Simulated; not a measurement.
# C2H3B: results and run times by method

C2H3B has 6 atoms, and is taken here with a charge of +1 and with spin multiplicity 2. A run at the CCSD(T)/def2-TZVPP level (135 basis functions) needed 13 s, on 2 threads of an Arm Neoverse V2.

Neighbour distances: C–C 1.35 Å, B–C 1.47 Å, C–H 1.08 Å, B–H 1.18 Å. Single points, run with an electronic-structure code. Settings: unrestricted. Hardware for each run: 2 threads of an Arm Neoverse V2.

| Method | Basis | Energy (hartree) | Correlation energy (hartree) | Wall time | Notes |
| --- | --- | --- | --- | --- | --- |
| PBE-D4 | def2-TZVPP (135 functions) | −102.29571 | – | 4.1 s |  |
| r²SCAN-D4 | def2-TZVPP (135 functions) | −102.37674 | – | 9.0 s |  |
| B3LYP-D4 | def2-TZVPP (135 functions) | −102.45189 | – | 2.7 s |  |
| PBE0-D4 | def2-TZVPP (135 functions) | −102.30834 | – | 2.7 s |  |
| ωB97M-V | def2-TZVPP (135 functions) | −102.39085 | – | 11 s |  |
| B2PLYP | def2-TZVPP (135 functions) | −102.34356 | – | 3.7 s | 3 frozen orbitals |
| MP2 | def2-QZVPP (261 functions) | −102.17697 | −0.39346 | 31 s | 3 frozen orbitals |
| CCSD(T) | def2-TZVPP (135 functions) | −102.19162 | −0.41276 | 13 s | 3 frozen orbitals |

No ratio to PBE-D4/def2-TZVPP is drawn for the higher levels, because of different settings or searches for a lower state.

The CCSD(T)/def2-TZVPP run was launched with `dft run in.yaml --threads 2 --pin off --events-out ev --progress --plain --max-ram 4352MiB`.

Each time is the wall time of a single run on a host shared with other jobs, which makes it rough. The program was a development build of December 2026, and later builds may differ in speed. Unless noted, its times include a search for a lower state from other starts. The results hold for the settings shown, and need not be converged.
